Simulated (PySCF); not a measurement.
# C2H7BGe: results and run times by method

C2H7BGe (SMILES [BH2][GeH2][CH]=C) has 11 atoms, and is taken here as neutral and with spin multiplicity 1. An NMR calculation at the PBE0/pcSseg-1 level (127 basis functions) finished in 6.3 s in PySCF, on 1 thread of an Intel Xeon 6975P-C (Granite Rapids). Every run below took under ten seconds.

Neighbour distances include: Ge–C 1.95 Å, B–Ge 2.06 Å, C–C 1.34 Å, Ge–H 1.54 to 1.55 Å. NMR calculation, run with PySCF 2.14.0 (with in-house routines). Settings: pcSseg-1 (127 functions); density fitting. PBE0 took 6.3 s on 1 thread of an Intel Xeon 6975P-C (Granite Rapids). Result: mean C shielding 43.5 ppm, mean H shielding 24.33 ppm, HOMO–LUMO gap 5.22 eV.

The geometry is the same as above. Single point, run with PySCF 2.14.0 (with in-house routines). Settings: ma-def2-SVP (125 functions); density fitting. ωB97X-D3(BJ) took 3.3 s on 1 thread of an Intel Xeon 6975P-C (Granite Rapids). Result: energy −2181.89390 hartree, HOMO–LUMO gap 9.67 eV, dipole 0.45 D.

Each time is the wall time of a single run on a shared host, where other jobs can slow it. The results hold for the settings shown, and need not be converged.
